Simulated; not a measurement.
Na3W2Cl2 at 2 levels of theory: results, times and hardware

The system is a crystal of composition Na3W2Cl2. A run at the r²SCAN level (14 atoms, 8×8×2 k mesh) needed 3.6 min, on 1 thread of an Arm Neoverse N1. Every run below took under five minutes.

Cell: 14 atoms, space group P4/nmm, edges of 3.684, 3.684 and 23.408 Å, angles of 90°, 22.69 Å³ per atom. Single points with forces and stress, run with an electronic-structure code. Settings: no spin polarisation. Each one ran with 1 thread of an Arm Neoverse N1.

Method  Basis        k mesh  Gap (eV)  Pressure (GPa)  Largest force (eV/Å)  Wall time
PBE     PAW, 420 eV  6×6×1   none      0.0             0.084                 29 s
r²SCAN  PAW, 500 eV  8×8×2   none      −1.5            0.285                 3.6 min

No ratio is drawn from the two times, since the runs differ in settings.

The r²SCAN run was launched with:
    dft run input.yaml --threads 1 --pin off --max-ram 2560MiB --backend cpu --events-out ev --progress --plain --runs-dir out

Times are wall-clock times, each measured once on a host shared with other jobs, which makes it rough. The program was a development build of December 2026, and later builds may differ in speed. The results hold for the settings shown, and need not be converged.
